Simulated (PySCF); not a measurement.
# C10H8BrOPS at 2 levels of theory: results, times and hardware

C10H8BrOPS (SMILES O=[PH](c1ccccc1)c1cc(Br)cs1) has 22 atoms, and is taken here as neutral and with spin multiplicity 1. An NMR calculation at the PBE0/pcSseg-1 level (316 basis functions) took 2.9 min in PySCF, on 1 thread of an Arm Neoverse V1. Every run below took under five minutes.

Neighbour distances include: C–Br 1.87 Å, P–O 1.49 Å, C–S 1.71 to 1.73 Å, C–P 1.81 Å. NMR calculations, run with PySCF 2.14.0 (with in-house routines). Settings: pcSseg-1 (316 functions); density fitting. Each one ran with 1 thread of an Arm Neoverse V1.

| Method | Mean C shielding (ppm) | Mean H shielding (ppm) | HOMO–LUMO gap (eV) | Wall time | Notes |
| --- | --- | --- | --- | --- | --- |
| KT2 | 57.0 | 23.64 | 3.74 | 2.4 min |  |
| PBE0 | 47.0 | 23.47 | 5.57 | 2.9 min | also field gradients and fields on a grid |

No ratio is drawn from the two times, since the runs differ in settings.

Times are wall-clock times, each measured once on a shared host, where other jobs can slow it. The results hold for the settings shown, and need not be converged.
